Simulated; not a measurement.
# What PBE0 and CCSD(T) cost for C2H7AlFIn

C2H7AlFIn has 12 atoms, and is taken here as neutral and with spin multiplicity 1. A run at the CCSD(T)/def2-SVP level (121 basis functions) took 30 s, on 2 threads of an Intel Xeon at 2.5 GHz (Skylake/Cascade Lake). Every run below took under a minute.

Neighbour distances include: In–Al 3.11 Å, In–F 2.30 Å, Al–F 1.80 Å, Al–C 1.97 Å. Single points, computed with an electronic-structure code. Settings: core potential. Each run used 2 threads of an Intel Xeon at 2.5 GHz (Skylake/Cascade Lake).
- PBE0 (def2-SVPD, 175 functions; also forces): 17 s; energy −612.43687 hartree, HOMO–LUMO gap 5.11 eV, dipole 3.47 D
- MP2 (def2-TZVPP, 283 functions; 12 frozen orbitals): 18 s; energy −611.55995 hartree, correlation energy −0.97911 hartree
- CCSD(T) (def2-SVP, 121 functions; 12 frozen orbitals): 30 s; energy −610.97911 hartree, correlation energy −0.69952 hartree

No ratio to PBE0/def2-SVPD is drawn for MP2/def2-TZVPP or CCSD(T)/def2-SVP, since the runs differ in settings.

The CCSD(T)/def2-SVP run was launched with `dft run input.yaml --threads 2 --pin off --max-ram 4350MiB --events-out events.jsonl --progress --plain --runs-dir runs`.

Times are wall-clock times, each measured once on a shared host, where other jobs can slow it. The times of the program are those of a development build of December 2026. Unless noted, its times include a search for a lower state from other starts. Results belong to these settings; their convergence is not shown here.
